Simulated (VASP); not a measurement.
# How long does r²SCAN take for Ba3Ir2H12?

The system is a crystal of composition Ba3Ir2H12. A run at the r²SCAN level (17 atoms, 6×6×4 k mesh) finished in 15 min in VASP, with 1 MPI rank on an Intel Xeon 6975P-C (Granite Rapids).

Cell: 17 atoms, space group P-3m1, edges of 5.509, 5.509 and 8.901 Å, angles of 90°, 90° and 120°, 13.76 Å³ per atom. Single points with forces, stress and field gradients, run with VASP 6.6.1. Settings: a 6×6×4 k mesh; no spin polarisation.

| Method | Basis | Gap (eV) | Pressure (GPa) | Largest force (eV/Å) | Wall time | Hardware |
| --- | --- | --- | --- | --- | --- | --- |
| PBE | PAW (Ba_sv, H, Ir), 400 eV | 3.11 | 0.6 | 0.156 | 2.1 min | 1 MPI rank, Intel Xeon Platinum 8559C (Emerald Rapids) |
| r²SCAN | PAW (Ba_sv, H, Ir), 520 eV | 3.47 | 0.0 | 0.020 | 15 min | 1 MPI rank, Intel Xeon 6975P-C (Granite Rapids) |

No ratio is drawn from the two times, since the runs differ in hardware and settings. The time of r²SCAN includes a first step with PBE, which took 3.7 min.

Each step of the r²SCAN run was launched with `mpirun -np 1 vasp_std > vasp.out`.

Times are wall-clock times, each measured once on a host shared with other jobs, which makes it rough. Gaps are read on the k mesh, which can miss the band edges. The results hold for the settings shown, and need not be converged.
